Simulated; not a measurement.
# Na4H4 at 11 levels of theory: results, times and hardware

Na4H4 has 8 atoms, and is taken here as neutral and with spin multiplicity 1. A run at the CCSD(T)/def2-TZVPP level (184 basis functions) took 1.9 min, on 4 threads of an Intel Xeon at 2.5 GHz, building on an earlier run. Every run below took under five minutes.

Neighbour distances: Na–Na 3.63 to 3.64 Å, Na–H 2.04 Å. Single points, run with an electronic-structure code. Settings: no search from other starts; started from an earlier run. Hardware for each run: 4 threads of an Intel Xeon at 2.5 GHz.

| Method | Basis | Energy (hartree) | Correlation energy (hartree) | HOMO–LUMO gap (eV) | Wall time | Notes |
| --- | --- | --- | --- | --- | --- | --- |
| LDA | def2-TZVP (152 functions) | −648.11124 | – | 3.74 | 1.7 s |  |
| PBE-D4 | def2-TZVP (152 functions) | −651.08578 | – | 3.76 | 3.1 s |  |
| r²SCAN-D4 | def2-TZVP (152 functions) | −651.43529 | – | 4.51 | 6.1 s | also forces |
| HF | def2-TZVP (152 functions) | −649.72384 | – | 9.25 | 2.1 s |  |
| PBE0-D4 | def2-TZVP (152 functions) | −651.14874 | – | 5.37 | 4.0 s |  |
| r²SCAN0-D4 | def2-TZVP (152 functions) | −651.40671 | – | 5.80 | 5.5 s |  |
| ωB97M-V | def2-TZVP (152 functions) | −651.48323 | – | 8.13 | 10 s |  |
| PBE-QIDH | def2-TZVP (152 functions) | −650.99144 | – | – | 6.0 s | 4 frozen orbitals |
| MP2 | def2-TZVP (152 functions) | −650.47105 | −0.74716 | – | 3.7 s | 4 frozen orbitals |
| RPA@PBE | def2-TZVP (152 functions) | −650.89884 | −1.19928 | – | 6.5 s | 4 frozen orbitals |
| CCSD(T) | def2-TZVPP (184 functions) | −650.55088 | −0.82592 | – | 1.9 min | 4 frozen orbitals |

No ratio to PBE-D4/def2-TZVP is drawn for the higher levels, because of different settings or a start from an earlier run.

The CCSD(T)/def2-TZVPP run was launched with `dft run in.yaml --threads 4 --pin off --events-out ev --progress --plain --max-ram 3916MiB`.

Times are wall-clock times, each measured once on a host shared with other jobs, which makes it rough. The program was a development build of December 2026, and later builds may differ in speed. The results hold for the settings shown, and need not be converged.
